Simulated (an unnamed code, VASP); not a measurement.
# MnGa7As8 at 2 levels of theory: results, times and hardware

The system is a supercell of composition MnGa7As8 with a charge of −1 per cell. A relaxation of the atoms at the HSE06 level (16 atoms, 2×2×2 k mesh) took 4.7 min in the unnamed code, on 8 threads of an Intel Xeon 6975P-C (Granite Rapids).

Starting cell: 16 atoms, edges of 8.036 Å, angles of 60°, 22.93 Å³ per atom. Relaxation of the atoms, computed with the unnamed code. Further output: populations and fields on a grid. Settings: plane waves to 420 eV with PAW; a 2×2×2 k mesh; spin-polarised. HSE06 took 4.7 min on 8 threads of an Intel Xeon 6975P-C (Granite Rapids). Result: gap 0.80 eV, net moment 5.00 μB.

Another structure of this composition: 16 atoms, edges of 7.924 Å, angles of 60°, 21.99 Å³ per atom. Single point with forces, stress, populations and fields on a grid, run with VASP 6.6.1. Settings: plane waves to 400 eV with PAW (As, Ga_d, Mn_pv); a 3×3×3 k mesh; spin-polarised; LDA. Result: largest force 0.052 eV/Å, net moment 4.83 μB.

The HSE06 run was launched with `dft run input.yaml --threads 8 --pin off --max-ram 20480MiB --backend cpu --events-out ev --progress --plain --runs-dir out`.

Each time is the wall time of a single run on a shared host, where other jobs can slow it. The unnamed code was a development build of December 2026, and later builds may differ in speed. With spin, its times can include a search for a lower state. Gaps lie between the cell's highest filled and lowest empty level on the k mesh. Some runs may not have reached the lowest state. The results hold for the settings shown, and need not be converged.
